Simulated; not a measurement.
# What PBE and CCSD(T) cost for Al9N9

Al9N9 has 18 atoms, and is taken here as neutral and with spin multiplicity 1. A run at the CCSD(T)/def2-SVP level (288 basis functions) needed 9.5 s, on one NVIDIA H100 GPU and 2 threads of an AMD EPYC 7R13 (Zen 3), building on an earlier run.

Neighbour distances: Al–Al 2.42 to 2.99 Å, Al–N 1.73 to 1.96 Å. Single points, computed with an electronic-structure code. Settings: no search from other starts.

| Method | Basis | Energy (hartree) | Correlation energy (hartree) | HOMO–LUMO gap (eV) | Dipole (D) | Wall time | Hardware | Notes |
| --- | --- | --- | --- | --- | --- | --- | --- | --- |
| PBE-D4 | def2-TZVP (612 functions) | −2673.78045 | – | 1.22 | – | 8.5 s | 1 × NVIDIA H100 + 2 threads, AMD EPYC 7R13 (Zen 3) | density fitting; started from an earlier run |
| r²SCAN-D4 | def2-TZVP (612 functions) | −2675.04589 | – | 1.63 | 3.26 | 8.0 s | 1 × NVIDIA H100 + 2 threads, AMD EPYC 7R13 (Zen 3) | density fitting; started from an earlier run; also forces |
| HF | 6-31G (198 functions) | −2667.16228 | – | 8.55 | – | 17 s | 2 threads, AMD EPYC 7R13 (Zen 3) |  |
| B3LYP-D4 | 6-31G (198 functions) | −2674.85366 | – | 2.50 | – | 26 s | 2 threads, AMD EPYC 7R13 (Zen 3) |  |
| PBE0-D4 | def2-TZVP (612 functions) | −2673.94238 | – | 3.07 | 3.45 | 8.6 s | 1 × NVIDIA H100 + 2 threads, AMD EPYC 7R13 (Zen 3) | density fitting; started from an earlier run; also forces |
| ωB97M-V | 6-31G (198 functions) | −2674.46642 | – | – | – | 74 s | 2 threads, AMD EPYC 7R13 (Zen 3) |  |
| MP2 | def2-TZVP (612 functions) | −2670.52590 | −2.48478 | – | – | 10 s | 1 × NVIDIA H100 + 2 threads, AMD EPYC 7R13 (Zen 3) | 54 frozen orbitals; started from an earlier run |
| RPA@PBE | def2-TZVP (612 functions) | −2671.55656 | −3.77424 | – | – | 11 s | 1 × NVIDIA H100 + 2 threads, AMD EPYC 7R13 (Zen 3) | 54 frozen orbitals; started from an earlier run |
| CCSD(T) | def2-SVP (288 functions) | −2668.79360 | −2.12261 | – | – | 9.5 s | 1 × NVIDIA H100 + 2 threads, AMD EPYC 7R13 (Zen 3) | 54 frozen orbitals; started from an earlier run |

On like hardware and at like settings, ωB97M-V/6-31G took about 4.4 times as long as HF/6-31G. No ratio to HF/6-31G is drawn for some of the others, since the runs differ in hardware and settings.

The CCSD(T)/def2-SVP run was launched with `dft run in.yaml --threads 2 --pin off --events-out ev --progress --plain --max-ram 32768MiB --backend cuda --devices 0, --max-vram 18GiB`.

Times are wall-clock times, each measured once on a shared host, where other jobs can slow it. Other jobs may have used the GPU too. The program was a development build of December 2026, and later builds may differ in speed. The results hold for the settings shown, and need not be converged.
